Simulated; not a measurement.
Al3As4: results and run times by method

Al3As4 has 7 atoms, and is taken here with a charge of −1 and with spin multiplicity 1. A run at the MP2/def2-SVPD level (224 basis functions) needed 25 s, on 4 threads of an Arm Neoverse V1, building on an earlier run. Every run below took under a minute.

Neighbour distances: As–As 2.29 Å, Al–As 2.29 to 2.43 Å, Al–Al 2.67 to 2.74 Å. Single points, run with an electronic-structure code. Settings: no search from other starts; started from an earlier run. Each one ran with 4 threads of an Arm Neoverse V1.

Method     Basis                       Energy (hartree)  Correlation energy (hartree)  HOMO–LUMO gap (eV)  Wall time  Notes
PBE-D4     def2-TZVPD (345 functions)  −9669.33018       –                             0.85                17 s       also forces
r²SCAN-D4  def2-TZVPD (345 functions)  −9670.93545       –                             0.98                27 s
BHLYP-D4   def2-TZVPD (345 functions)  −9670.97362       –                             3.63                37 s
PBE0-D4    def2-TZVPD (345 functions)  −9669.63301       –                             2.31                32 s
B2PLYP     def2-TZVPD (345 functions)  −9669.20000       –                             –                   52 s       51 frozen orbitals
MP2        def2-SVPD (224 functions)   −9662.50675       −1.13953                      –                   25 s       51 frozen orbitals

No ratio to PBE-D4/def2-TZVPD is drawn for the higher levels, since the runs differ in settings.

The MP2/def2-SVPD run was launched with:
    dft run in.yaml --threads 4 --pin off --events-out ev --progress --plain --max-ram 4787MiB

Times are wall-clock times, each measured once on a shared host, where other jobs can slow it. The program was a development build of December 2026, and later builds may differ in speed. Results belong to these settings; their convergence is not shown here.
